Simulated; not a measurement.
Timings for Ga48SbN47: PBE, HSE06 and more

The system is a supercell of composition Ga48SbN47. A run at the HSE06 level (96 atoms, 1×1×1 shifted k mesh) took 25 s, on one NVIDIA H100 GPU and 4 threads of an AMD EPYC 7R13 (Zen 3), building on an earlier run. Every run below took under a minute.

Cell: 96 atoms, edges of 11.150, 11.150 and 10.487 Å, angles of 90°, 90° and 120°, 11.76 Å³ per atom. Single points with forces, computed with an electronic-structure code. Settings: no spin polarisation. Hardware for each run: one NVIDIA H100 GPU and 4 threads of an AMD EPYC 7R13 (Zen 3).

Method  Basis                         k mesh         Gap (eV)  Largest force (eV/Å)  Wall time  Notes
PBE     PAW (an earlier set), 420 eV  2×2×2 shifted  1.93      0.040                 8.2 s      started from an earlier run; also populations and analysis of states
r²SCAN  PAW (an earlier set), 500 eV  1×1×1 shifted  2.83      0.104                 2.8 s
HSE06   PAW (an earlier set), 420 eV  1×1×1 shifted  3.52      0.100                 25 s       started from an earlier run; also populations and analysis of states

No ratio to PBE is drawn for r²SCAN or HSE06, since the runs differ in settings.

Another structure of this composition, at the start: 96 atoms, edges of 9.548, 11.025 and 10.371 Å, angles of 90°, 11.37 Å³ per atom. Relaxation of the atoms, run with an electronic-structure code. Further output: populations and analysis of states. Settings: plane waves to 420 eV with PAW; a 1×1×1 shifted k mesh; no spin polarisation; symmetry off. HSE06 took 47 s on one NVIDIA GB200 GPU and 8 threads of an Arm Neoverse V2. Result: gap 3.35 eV.

The HSE06 (relaxation) run was launched with:
    dft run in.yaml --threads 8 --pin off --max-ram 118750MiB --runs-dir r --events-out ev --progress --plain --backend cuda --devices 0, --max-vram 170GiB

Times are wall-clock times, each measured once on a shared host, where other jobs can slow it. Other jobs may have used the GPU too. The program was a development build of December 2026, and later builds may differ in speed. Gaps lie between the cell's highest filled and lowest empty level on the k mesh. The results hold for the settings shown, and need not be converged.
